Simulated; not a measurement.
# The cost of calculations on LiPNF

LiPNF (SMILES N#[P+][Li-][F]) has 4 atoms, and is taken here as neutral and with spin multiplicity 1. A run at the r²SCAN-D4/def2-SVP level (55 basis functions) finished in 0.81 s, on 2 threads of an Arm Neoverse V2. Every run below took under ten seconds.

Neighbour distances: P–N 1.46 Å, Li–P 2.61 Å, Li–F 1.52 Å. Single points, computed with an electronic-structure code. Each run used 2 threads of an Arm Neoverse V2.
- r²SCAN-D4 (def2-SVP, 55 functions; no search from other starts): 0.81 s; energy −503.12659 hartree
- HF (STO-3G, 24 functions): 0.12 s; energy −495.99581 hartree

No cost ratio is given, since the runs differ in settings.

The r²SCAN-D4/def2-SVP run was launched with `dft run input.yaml --threads 2 --pin off --max-ram 4350MiB --events-out events.jsonl --progress --plain --runs-dir runs`.

Times are wall-clock times, each measured once on a host shared with other jobs, which makes it rough. The times of the program are those of a development build of December 2026. Unless noted, its times include a search for a lower state from other starts. Results belong to these settings; their convergence is not shown here.
